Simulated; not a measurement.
The cost of calculations on C5H5NS

C5H5NS (SMILES C=Cc1cscn1) has 12 atoms, and is taken here as neutral and with spin multiplicity 1. A run at the CCSD(T)/def2-SVP level (127 basis functions) needed 29 s, on 2 threads of an Arm Neoverse V2. Every run below took under a minute.

Neighbour distances: C–S 1.73 to 1.75 Å, C–N 1.29 to 1.38 Å, C–C 1.34 to 1.46 Å, C–H 1.09 to 1.10 Å. Single points, run with an electronic-structure code. Each run used 2 threads of an Arm Neoverse V2.

Method   Basis                       Energy (hartree)  Correlation energy (hartree)  Wall time  Notes
MP2      def2-TZVPP (298 functions)  −645.46109        −1.16430                      14 s       11 frozen orbitals
CCSD(T)  def2-SVP (127 functions)    −644.91424        −1.03473                      29 s       11 frozen orbitals

No ratio is drawn from the two times, since the runs differ in settings.

Another geometry was used too. Neighbour distances: C–S 1.71 to 1.74 Å, C–N 1.28 to 1.36 Å, C–C 1.33 to 1.45 Å, C–H 1.07 to 1.08 Å. Single point, run with an electronic-structure code. Settings: def2-SVP (127 functions); no search from other starts. r²SCAN-D4 took 3.3 s on 2 threads of an Arm Neoverse V2. Result: energy −645.97875 hartree, HOMO–LUMO gap 4.11 eV.

The CCSD(T)/def2-SVP run was launched with:
    dft run input.yaml --threads 2 --pin off --max-ram 5220MiB --events-out events.jsonl --progress --plain --runs-dir runs

Times are wall-clock times, each measured once on a shared host, where other jobs can slow it. The times of the program are those of a development build of December 2026. Unless noted, its times include a search for a lower state from other starts. Results belong to these settings; their convergence is not shown here.
